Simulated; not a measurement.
Timings for CNSeSn: HF and r²SCAN

CNSeSn (SMILES [Se]=N[C]#[Sn]) has 4 atoms, and is taken here as neutral and with spin multiplicity 2. A run at the r²SCAN-D4/def2-SVP level (86 basis functions) needed 16 s, on 1 thread of an Intel Xeon at 2.5 GHz (Skylake/Cascade Lake). Every run below took under a minute.

Neighbour distances: Sn–C 2.07 Å, N–Se 1.67 Å, C–N 1.20 Å. Single points, computed with an electronic-structure code. Settings: unrestricted. Hardware for each run: 1 thread of an Intel Xeon at 2.5 GHz (Skylake/Cascade Lake).

Method     Basis                    Energy (hartree)  Wall time  Notes
r²SCAN-D4  def2-SVP (86 functions)  −2708.31116       16 s       no search from other starts; core potential
HF         STO-3G (55 functions)    −8427.91548       37 s

No ratio is drawn from the two times, since the runs differ in settings. ⟨S²⟩ of the unrestricted determinant reaches 1.11, against 0.75 for a pure spin state.

The r²SCAN-D4/def2-SVP run was launched with:
    dft run input.yaml --threads 1 --pin off --max-ram 2610MiB --events-out events.jsonl --progress --plain --runs-dir runs

Each time is the wall time of a single run on a host shared with other jobs, which makes it rough. The times of the program are those of a development build of December 2026. Unless noted, its times include a search for a lower state from other starts. Results belong to these settings; their convergence is not shown here.
